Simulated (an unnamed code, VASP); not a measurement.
# The cost of calculations on Ca2H

The system is a crystal of composition Ca2H. A relaxation of cell and atoms at the r²SCAN level (3 atoms, 6×6×4 k mesh) took 27 s in the unnamed code, on 1 thread of an Arm Neoverse V1.

Starting cell: 3 atoms, space group P-3m1, edges of 3.093, 3.093 and 5.149 Å, angles of 90°, 90° and 120°, 14.21 Å³ per atom. Relaxation of cell and atoms, run with the unnamed code. Settings: plane waves to 500 eV with PAW; a 6×6×4 k mesh; no spin polarisation. r²SCAN took 27 s on 1 thread of an Arm Neoverse V1. Result: relaxed volume 25.49 Å³/atom, no gap.

Starting cell: 3 atoms, space group P-3m1, edges of 3.707, 3.707 and 6.070 Å, angles of 90°, 90° and 120°, 24.08 Å³ per atom. Relaxation of cell and atoms, computed with VASP 6.6.1. Settings: plane waves to 500 eV with PAW (Ca_sv, H); a 12×12×8 k mesh; no spin polarisation; PBEsol. Result: relaxed volume 24.21 Å³/atom, no gap.

A busy host probably lengthened the run of PBEsol.

The r²SCAN run was launched with `dft run input.yaml --threads 1 --pin off --max-ram 2560MiB --backend cpu --events-out ev --progress --plain --runs-dir out`.

Times are wall-clock times, each measured once on a shared host, where other jobs can slow it. The times of the unnamed code are those of a development build of December 2026. The results hold for the settings shown, and need not be converged.
